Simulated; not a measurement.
# The cost of calculations on CH5AlN2O

CH5AlN2O (SMILES NC(O)=[N][AlH2]) has 10 atoms, and is taken here as neutral and with spin multiplicity 1. A run at the CCSD(T)/def2-TZVPP level (236 basis functions) took 83 s, on 4 threads of an Arm Neoverse V2.

Neighbour distances include: Al–N 1.73 Å, C–O 1.36 Å, C–N 1.25 to 1.36 Å, Al–H 1.59 Å. Single points, computed with an electronic-structure code. Each one ran with 4 threads of an Arm Neoverse V2.

| Method | Basis | Energy (hartree) | Correlation energy (hartree) | HOMO–LUMO gap (eV) | Dipole (D) | Wall time | Notes |
| --- | --- | --- | --- | --- | --- | --- | --- |
| PBE-D4 | def2-TZVPP (236 functions) | −468.01657 | – | 4.53 | 2.46 | 1.7 s | also forces |
| r²SCAN-D4 | def2-TZVPP (236 functions) | −468.26241 | – | 5.13 | 2.46 | 3.6 s | also forces |
| PBE0-D4 | def2-TZVPP (236 functions) | −468.04314 | – | 6.53 | – | 1.9 s |  |
| ωB97M-V | def2-TZVPP (236 functions) | −468.31217 | – | 10.33 | 2.30 | 7.5 s | also forces |
| ωB97X-V | def2-TZVPP (236 functions) | −468.29283 | – | 10.72 | – | 5.5 s |  |
| B2PLYP | def2-TZVPP (236 functions) | −468.12339 | – | – | – | 3.6 s | 9 frozen orbitals |
| MP2 | def2-QZVPP (448 functions) | −467.56306 | −0.94701 | – | – | 14 s | 9 frozen orbitals |
| CCSD(T) | def2-TZVPP (236 functions) | −467.54221 | −0.94368 | – | – | 83 s | 9 frozen orbitals |

With matching settings and hardware, r²SCAN-D4/def2-TZVPP took about 2.1 times as long as PBE-D4/def2-TZVPP, and ωB97M-V/def2-TZVPP about 4.4 times. No ratio to PBE-D4/def2-TZVPP is drawn for the other higher levels, since the runs differ in settings.

The CCSD(T)/def2-TZVPP run was launched with `dft run in.yaml --threads 4 --pin off --events-out ev --progress --plain --max-ram 10444MiB`.

Times are wall-clock times, each measured once on a shared host, where other jobs can slow it. The program was a development build of December 2026, and later builds may differ in speed. Unless noted, its times include a search for a lower state from other starts. Results belong to these settings; their convergence is not shown here.
